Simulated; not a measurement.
# Timings for SnSiH2SF: HF and r²SCAN

SnSiH2SF (SMILES F.[Si]1[S][SnH]1) has 6 atoms, and is taken here as neutral and with spin multiplicity 2. A run at the r²SCAN-D4/def2-SVP level (86 basis functions) took 3.6 s, on 2 threads of an Arm Neoverse V1.

Neighbour distances include: Sn–S 2.67 Å, Sn–Si 2.67 Å, Si–S 2.10 Å, Sn–H 1.99 Å. No bond of normal length joins HF and SnSiHS, which come within 1.77 Å. Single points, run with an electronic-structure code. Settings: unrestricted. Each one ran with 2 threads of an Arm Neoverse V1.
- r²SCAN-D4 (def2-SVP, 86 functions; no search from other starts; core potential): 3.6 s; energy −1002.70841 hartree
- HF (STO-3G, 52 functions): 3.9 s; energy −6741.13764 hartree

No cost ratio is given, since the runs differ in settings.

The r²SCAN-D4/def2-SVP run was launched with `dft run input.yaml --threads 2 --pin off --max-ram 4350MiB --events-out events.jsonl --progress --plain --runs-dir runs`.

Times are wall-clock times, each measured once on a shared host, where other jobs can slow it. The times of the program are those of a development build of December 2026. Unless noted, its times include a search for a lower state from other starts. The results hold for the settings shown, and need not be converged.
